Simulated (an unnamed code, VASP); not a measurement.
# How long does HSE06 take for ScBr3?

The system is a crystal of composition ScBr3. A run at the HSE06 level (8 atoms, 3×3×4 k mesh) finished in 1.7 min in the unnamed code, on 4 threads of an Arm Neoverse V2.

Cell: 8 atoms, space group P6_3/mmc, edges of 9.571, 9.571 and 3.507 Å, angles of 90°, 90° and 120°, 34.78 Å³ per atom. Single points with forces, stress and bands on a path, run with the unnamed code. Settings: no spin polarisation. Hardware for each run: 4 threads of an Arm Neoverse V2.

| Method | Basis | k mesh | Gap (eV) | Pressure (GPa) | Largest force (eV/Å) | Wall time | Notes |
| --- | --- | --- | --- | --- | --- | --- | --- |
| PBE | PAW, 420 eV | 6×6×8 | 2.00 | 1.1 | 0.057 | 9.8 s | also fields on a grid |
| r²SCAN | PAW, 500 eV | 6×6×8 | 2.39 | 0.5 | 0.003 | 14 s | also fields on a grid |
| HSE06 | PAW, 420 eV | 3×3×4 | 3.25 | 0.6 | 0.102 | 1.7 min |  |
| PBE0 | PAW, 420 eV | 3×3×4 | 3.98 | 0.5 | 0.103 | 1.7 min |  |

No ratio to PBE is drawn for r²SCAN, HSE06 or PBE0, since the runs differ in settings.

Starting cell: 8 atoms, space group P6_3/mmc, edges of 9.919, 9.919 and 3.524 Å, angles of 90°, 90° and 120°, 37.53 Å³ per atom. Relaxation of cell and atoms, computed with VASP 6.6.1. Settings: plane waves to 550 eV with PAW (Br, Sc_sv); a 3×3×6 k mesh; no spin polarisation. r²SCAN result: relaxed volume 38.30 Å³/atom, gap 2.60 eV.

r²SCAN includes a first relaxation with PBE.

The HSE06 run was launched with `dft run input.yaml --threads 4 --pin off --max-ram 5529MiB --backend cpu --events-out ev --progress --plain --runs-dir out`.

Each time is the wall time of a single run on a host shared with other jobs, which makes it rough. The times of the unnamed code are those of a development build of December 2026. Gaps are read on the k mesh, which can miss the band edges. Results belong to these settings; their convergence is not shown here.
